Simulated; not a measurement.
The cost of calculations on CH9BN2Si

CH9BN2Si (SMILES BN[SiH2]NC) has 14 atoms, and is taken here as neutral and with spin multiplicity 1. A run at the CCSD(T)/def2-TZVPP level (292 basis functions) finished in 4.5 min, on 4 threads of an Arm Neoverse V2.

Neighbour distances include: Si–N 1.70 to 1.75 Å, C–N 1.45 Å, B–N 1.40 Å, Si–H 1.48 to 1.49 Å. Single points, run with an electronic-structure code. Each run used 4 threads of an Arm Neoverse V2.

Method     Basis                       Energy (hartree)  Correlation energy (hartree)  HOMO–LUMO gap (eV)  Dipole (D)  Wall time  Notes
PBE-D4     def2-TZVPP (292 functions)  −467.13393        –                             4.68                2.59        3.0 s      also forces
r²SCAN-D4  def2-TZVPP (292 functions)  −467.38967        –                             5.30                2.52        5.5 s      also forces
B3LYP-D4   def2-TZVPP (292 functions)  −467.57652        –                             6.52                2.46        5.5 s      also forces
PBE0-D4    def2-TZVPP (292 functions)  −467.18904        –                             6.98                –           3.5 s
ωB97X-V    def2-TZVPP (292 functions)  −467.42693        –                             11.49               –           9.0 s
B2PLYP     def2-TZVPP (292 functions)  −467.24887        –                             –                   –           6.5 s      9 frozen orbitals
MP2        def2-QZVPP (568 functions)  −466.69339        −0.88458                      –                   –           32 s       9 frozen orbitals
CCSD(T)    def2-TZVPP (292 functions)  −466.70464        −0.91421                      –                   –           4.5 min    9 frozen orbitals

On like hardware and at like settings, r²SCAN-D4/def2-TZVPP took about 1.9 times as long as PBE-D4/def2-TZVPP, and B3LYP-D4/def2-TZVPP about 1.9 times. No ratio to PBE-D4/def2-TZVPP is drawn for the other higher levels, since the runs differ in settings.

The CCSD(T)/def2-TZVPP run was launched with:
    dft run in.yaml --threads 4 --pin off --events-out ev --progress --plain --max-ram 10444MiB

Each time is the wall time of a single run on a host shared with other jobs, which makes it rough. The times of the program are those of a development build of December 2026. Unless noted, its times include a search for a lower state from other starts. Results belong to these settings; their convergence is not shown here.
